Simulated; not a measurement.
SrGaSn: results and run times by method

The system is a crystal of composition SrGaSn. A relaxation of cell and atoms at the r²SCAN level (12 atoms, 8×8×2 k mesh) took 95 s, on 4 threads of an Intel Xeon Platinum 8488C (Sapphire Rapids). Every run below took under ten minutes.

Starting cell: 12 atoms, space group P6_3/mmc, edges of 4.552, 4.552 and 18.664 Å, angles of 90°, 90° and 120°, 27.91 Å³ per atom. Relaxations of cell and atoms, run with an electronic-structure code. Settings: no spin polarisation.

Method  Basis                         k mesh   Relaxed volume (Å³/atom)  Gap (eV)  Wall time  Hardware
PBEsol  PAW, 420 eV                   12×12×2  27.43                     none      6.8 min    1 thread, Arm Neoverse V1
r²SCAN  PAW (an earlier set), 500 eV  8×8×2    28.47                     none      95 s       4 threads, Intel Xeon Platinum 8488C (Sapphire Rapids)

No cost ratio is given, since the runs differ in hardware and settings.

The r²SCAN run was launched with:
    dft run input.yaml --threads 4 --pin off --max-ram 10240MiB --backend cpu --events-out ev --progress --plain --runs-dir out

Each time is the wall time of a single run on a host shared with other jobs, which makes it rough. The program was a development build of December 2026, and later builds may differ in speed. The results hold for the settings shown, and need not be converged.
